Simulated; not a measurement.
# CH2GaN at 11 levels of theory: results, times and hardware

CH2GaN has 5 atoms, and is taken here as neutral and with spin multiplicity 1. A run at the CCSD(T)/def2-TZVPP level (138 basis functions) finished in 17 s, on 2 threads of an Arm Neoverse V1. Every run below took under a minute.

Neighbour distances: C–N 1.15 Å, Ga–H 1.66 Å, C–H 1.07 Å. No bond of normal length joins CHN and GaH, which come within 2.76 Å. Single points, computed with an electronic-structure code. Each one ran with 2 threads of an Arm Neoverse V1.

| Method | Basis | Energy (hartree) | Correlation energy (hartree) | HOMO–LUMO gap (eV) | Dipole (D) | Wall time | Notes |
| --- | --- | --- | --- | --- | --- | --- | --- |
| LDA | def2-TZVPP (138 functions) | −2015.03035 | – | 2.47 | – | 0.75 s |  |
| revPBE-D4 | def2-TZVPP (138 functions) | −2018.72894 | – | 2.62 | – | 1.2 s |  |
| B97M-V | def2-TZVPP (138 functions) | −2018.50106 | – | 2.81 | – | 5.5 s |  |
| r²SCAN-D4 | def2-TZVPP (138 functions) | −2018.80792 | – | 2.96 | 2.93 | 3.0 s | also forces |
| BHLYP-D4 | def2-TZVPP (138 functions) | −2018.80147 | – | 5.84 | – | 1.7 s |  |
| HSE06-D4 | def2-TZVPP (138 functions) | −2018.50474 | – | 3.50 | – | 1.9 s |  |
| PBE0-D4 | def2-TZVPP (138 functions) | −2018.51037 | – | 4.25 | – | 1.4 s |  |
| B2PLYP | def2-TZVPP (138 functions) | −2018.44328 | – | – | – | 2.9 s | 11 frozen orbitals |
| MP2 | def2-QZVPP (263 functions) | −2017.57798 | −0.82859 | – | – | 9.0 s | 11 frozen orbitals |
| RPA@PBE | def2-TZVPP (138 functions) | −2017.53948 | −0.88058 | – | – | 2.6 s | 11 frozen orbitals |
| CCSD(T) | def2-TZVPP (138 functions) | −2017.30031 | −0.59502 | – | – | 17 s | 11 frozen orbitals |

With matching settings and hardware, B2PLYP/def2-TZVPP took about 2.4 times as long as revPBE-D4/def2-TZVPP, RPA@PBE/def2-TZVPP about 2.1 times and CCSD(T)/def2-TZVPP about 14 times. No ratio to revPBE-D4/def2-TZVPP is drawn for r²SCAN-D4/def2-TZVPP or MP2/def2-QZVPP, since the runs differ in settings.

The CCSD(T)/def2-TZVPP run was launched with `dft run in.yaml --threads 2 --pin off --events-out ev --progress --plain --max-ram 4352MiB`.

Times are wall-clock times, each measured once on a shared host, where other jobs can slow it. The program was a development build of December 2026, and later builds may differ in speed. Unless noted, its times include a search for a lower state from other starts. Results belong to these settings; their convergence is not shown here.
